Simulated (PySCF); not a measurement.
# ReH6: results and run times by method

ReH6 has 7 atoms, and is taken here as neutral and with spin multiplicity 2. A run at the B3LYP level (62 basis functions) finished in 2.3 s in PySCF, on 2 threads of an Arm Neoverse V2, building on an earlier run. Every run below took under ten seconds.

Neighbour distances: Re–H 1.68 Å. Single points with forces, computed with PySCF 2.14.0. Settings: Re def2-SVP with ECP60, H def2-SVP (62 functions); unrestricted; density fitting; started from an earlier run. Hardware for each run: 2 threads of an Arm Neoverse V2.

| Method | Energy (hartree) | Wall time |
| --- | --- | --- |
| revPBE | −81.80984 | 2.4 s |
| M06-L | −81.75608 | 3.8 s |
| B3LYP | −81.75915 | 2.3 s |
| TPSSh | −81.72190 | 3.4 s |

No ratio to revPBE is drawn for M06-L, B3LYP or TPSSh, because of a start from an earlier run.

The B3LYP run was launched with `OMP_NUM_THREADS=2 python run.py`.

Each time is the wall time of a single run on a host shared with other jobs, which makes it rough. Results belong to these settings; their convergence is not shown here.
